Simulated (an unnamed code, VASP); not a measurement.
# Timings for ScF3: PBE, HSE06

The system is a crystal of composition ScF3. A run at the HSE06 level (8 atoms, 3×3×3 k mesh) took 14 min in VASP, on one NVIDIA H100 GPU and 1 MPI rank on an AMD EPYC 7R13 (Zen 3).

Starting cell: 8 atoms, space group R-3c, edges of 5.593 Å, angles of 55.9°, 14.00 Å³ per atom. Relaxations of the atoms, run with the unnamed code. Further output: populations and field gradients. Settings: an 8×8×8 k mesh; no spin polarisation. Hardware for each run: 1 thread of an Arm Neoverse V1.
- PBE (plane waves to 420 eV with PAW): gap 6.70 eV
- r²SCAN (plane waves to 500 eV with PAW): gap 7.44 eV

Another cell: 8 atoms, space group R-3c, edges of 5.525 Å, angles of 55.9°, 13.49 Å³ per atom. Single point with forces and stress, run with VASP 6.6.1. Settings: plane waves to 520 eV with PAW (F, Sc_sv); a 3×3×3 k mesh; no spin polarisation. HSE06 (PRECFOCK = Fast) took 14 min on one NVIDIA H100 GPU and 1 MPI rank on an AMD EPYC 7R13 (Zen 3). Result: gap 9.64 eV, pressure 11.9 GPa, largest force 0.448 eV/Å.

The time of HSE06 includes a first step with PBE, which took 32 s.

Each step of the HSE06 run was launched with `mpirun -np 1 vasp_std > vasp.out`.

Times are wall-clock times, each measured once on a shared host, where other jobs can slow it. Other jobs may have used the GPU too. Gaps are read on the k mesh, which can miss the band edges. Results belong to these settings; their convergence is not shown here.
